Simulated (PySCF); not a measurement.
# What PBE and PBE0 cost for ReH4O5

ReH4O5 has 10 atoms, and is taken here with a charge of +1 and with spin multiplicity 1. A run at the PBE0 level (122 basis functions) took 6.2 s in PySCF, on 2 threads of an Arm Neoverse V2, building on an earlier run. Every run below took under a minute.

Neighbour distances: Re–O 1.68 to 2.31 Å, O–H 0.97 Å. Single points with forces, computed with PySCF 2.14.0. Settings: Re def2-SVP with ECP60, O def2-SVP, H def2-SVP (122 functions); density fitting; started from an earlier run. Each run used 2 threads of an Arm Neoverse V1.

| Method | Energy (hartree) | HOMO–LUMO gap (eV) | Wall time |
| --- | --- | --- | --- |
| PBE | −456.05947 | 3.87 | 9.0 s |
| revPBE | −456.35655 | 3.88 | 9.0 s |
| TPSS | −456.43441 | 4.02 | 13 s |
| r²SCAN | −456.23983 | 4.28 | 12 s |

No ratio to PBE is drawn for TPSS or r²SCAN, because of a start from an earlier run.

Another geometry was used too. Neighbour distances: Re–O 1.71 to 2.32 Å, O–H 0.98 Å. Single points with forces, run with PySCF 2.14.0. Settings: Re def2-SVP with ECP60, O def2-SVP, H def2-SVP (122 functions); density fitting; started from an earlier run. Each run used 2 threads of an Arm Neoverse V2.

| Method | Energy (hartree) | HOMO–LUMO gap (eV) | Wall time |
| --- | --- | --- | --- |
| HF | −453.55880 | 12.97 | 3.2 s |
| PBE0 | −455.93760 | 5.93 | 6.2 s |

No cost ratio is given, because of a start from an earlier run.

The PBE0 run was launched with `OMP_NUM_THREADS=2 python run.py`.

Each time is the wall time of a single run on a shared host, where other jobs can slow it. Results belong to these settings; their convergence is not shown here.
